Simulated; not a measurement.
# What HF and r²SCAN cost for C7H8OSi

C7H8OSi (SMILES C#CC=CC1C=CO[SiH2]1) has 17 atoms, and is taken here as neutral and with spin multiplicity 1. A run at the r²SCAN-D4/def2-SVP level (170 basis functions) finished in 5.7 s, on 2 threads of an Intel Xeon Platinum 8259CL (Cascade Lake). Every run below took under ten seconds.

Neighbour distances include: Si–O 1.65 Å, Si–C 1.93 Å, C–O 1.37 Å, C–C 1.20 to 1.51 Å. Single points, run with an electronic-structure code. Each run used 2 threads of an Intel Xeon Platinum 8259CL (Cascade Lake).
- r²SCAN-D4 (def2-SVP, 170 functions; no search from other starts): 5.7 s; energy −635.61265 hartree
- HF (STO-3G, 57 functions): 0.91 s; energy −625.82518 hartree

No cost ratio is given, since the runs differ in settings.

The r²SCAN-D4/def2-SVP run was launched with `dft run input.yaml --threads 2 --pin off --max-ram 5220MiB --events-out events.jsonl --progress --plain --runs-dir runs`.

Each time is the wall time of a single run on a host shared with other jobs, which makes it rough. The times of the program are those of a development build of December 2026. Unless noted, its times include a search for a lower state from other starts. The results hold for the settings shown, and need not be converged.
